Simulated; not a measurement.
# Timings for GaPH6O: r²SCAN, CCSD(T) and more

GaPH6O (SMILES O[PH2+][GaH3-]) has 9 atoms, and is taken here as neutral and with spin multiplicity 1. A run at the CCSD(T)/def2-TZVP level (152 basis functions) finished in 61 s, on 1 thread of an Arm Neoverse V1.

Neighbour distances include: Ga–P 2.49 Å, P–O 1.59 Å, Ga–H 1.53 to 1.56 Å, P–H 1.39 Å. Single points, run with an electronic-structure code. Hardware for each run: 1 thread of an Arm Neoverse V1.
- r²SCAN-D4 (def2-SVP, 94 functions; no search from other starts): 3.3 s; energy −2344.52195 hartree
- HF (STO-3G, 38 functions): 0.28 s; energy −2315.08725 hartree

No ratio is drawn from the two times, since the runs differ in settings.

Another geometry was used too. Neighbour distances include: Ga–P 2.54 Å, P–O 1.64 Å, Ga–H 1.58 to 1.61 Å, P–H 1.42 Å. Single point, run with an electronic-structure code. Settings: def2-TZVP (152 functions). CCSD(T) (15 frozen orbitals) took 61 s on 1 thread of an Arm Neoverse V1. Result: energy −2343.07143 hartree, correlation energy −0.69658 hartree.

The CCSD(T)/def2-TZVP run was launched with `dft run input.yaml --threads 1 --pin off --max-ram 2610MiB --events-out events.jsonl --progress --plain --runs-dir runs`.

Each time is the wall time of a single run on a shared host, where other jobs can slow it. The times of the program are those of a development build of December 2026. Unless noted, its times include a search for a lower state from other starts. Results belong to these settings; their convergence is not shown here.
